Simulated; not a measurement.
# The cost of calculations on SnSiNH6F

SnSiNH6F (SMILES [NH3+][SnH-][SiH2]F) has 10 atoms, and is taken here as neutral and with spin multiplicity 1. A run at the CCSD(T)/def2-SVP level (102 basis functions) needed 7.5 s, on 2 threads of an Intel Xeon Platinum 8488C (Sapphire Rapids).

Neighbour distances include: Sn–Si 2.67 Å, Sn–N 2.39 Å, Si–F 1.68 Å, Sn–H 1.78 Å. Single points, computed with an electronic-structure code. Settings: core potential. Hardware for each run: 2 threads of an Intel Xeon Platinum 8488C (Sapphire Rapids).
- MP2 (def2-TZVPP, 238 functions; 11 frozen orbitals): 5.4 s; energy −660.73911 hartree, correlation energy −0.93005 hartree
- CCSD(T) (def2-SVP, 102 functions; 11 frozen orbitals): 7.5 s; energy −660.13979 hartree, correlation energy −0.63806 hartree

No cost ratio is given, since the runs differ in settings.

Another geometry was used too. Neighbour distances include: Sn–Si 2.61 Å, Sn–N 2.45 Å, Si–F 1.65 Å, Sn–H 1.79 Å. Single point, run with an electronic-structure code. Settings: def2-SVP (102 functions); no search from other starts; core potential. r²SCAN-D4 took 1.5 s on 2 threads of an Intel Xeon Platinum 8375C (Ice Lake). Result: energy −661.81014 hartree, HOMO–LUMO gap 3.23 eV.

The CCSD(T)/def2-SVP run was launched with `dft run input.yaml --threads 2 --pin off --max-ram 4350MiB --events-out events.jsonl --progress --plain --runs-dir runs`.

Each time is the wall time of a single run on a shared host, where other jobs can slow it. The times of the program are those of a development build of December 2026. Unless noted, its times include a search for a lower state from other starts. Results belong to these settings; their convergence is not shown here.
